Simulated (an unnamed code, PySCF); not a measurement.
# The cost of calculations on C2H10Ge2O

C2H10Ge2O (SMILES CC[O][GeH2][GeH3]) has 15 atoms, and is taken here as neutral and with spin multiplicity 1. A TDDFT calculation at the PBE0/def2-SVPD level (219 basis functions) finished in PySCF.

Neighbour distances include: Ge–Ge 2.37 Å, Ge–O 1.76 Å, C–O 1.41 Å, C–C 1.52 Å. Single points, computed with the unnamed code. Each one ran with 4 threads of an Arm Neoverse V1.

| Method | Basis | Energy (hartree) | Wall time | Notes |
| --- | --- | --- | --- | --- |
| r²SCAN-D4 | def2-SVP (156 functions) | −4310.72164 | 2.3 s | no search from other starts |
| HF | STO-3G (61 functions) | −4258.05074 | 0.32 s |  |

Another geometry was used too. Neighbour distances include: Ge–Ge 2.39 Å, Ge–O 1.76 Å, C–O 1.41 Å, C–C 1.52 Å. TDDFT calculation with polarisability, computed with PySCF 2.14.0 (with in-house routines). Settings: def2-SVPD (219 functions); density fitting; PBE0 (6 singlets and 2 triplets). Result: lowest singlet excitation 6.00 eV, HOMO–LUMO gap 7.35 eV.

The r²SCAN-D4/def2-SVP run was launched with `dft run input.yaml --threads 4 --pin off --max-ram 7830MiB --events-out events.jsonl --progress --plain --runs-dir runs`.

Times are wall-clock times, each measured once on a host shared with other jobs, which makes it rough. The unnamed code was a development build of December 2026, and later builds may differ in speed. Unless noted, its times include a search for a lower state from other starts. The results hold for the settings shown, and need not be converged.
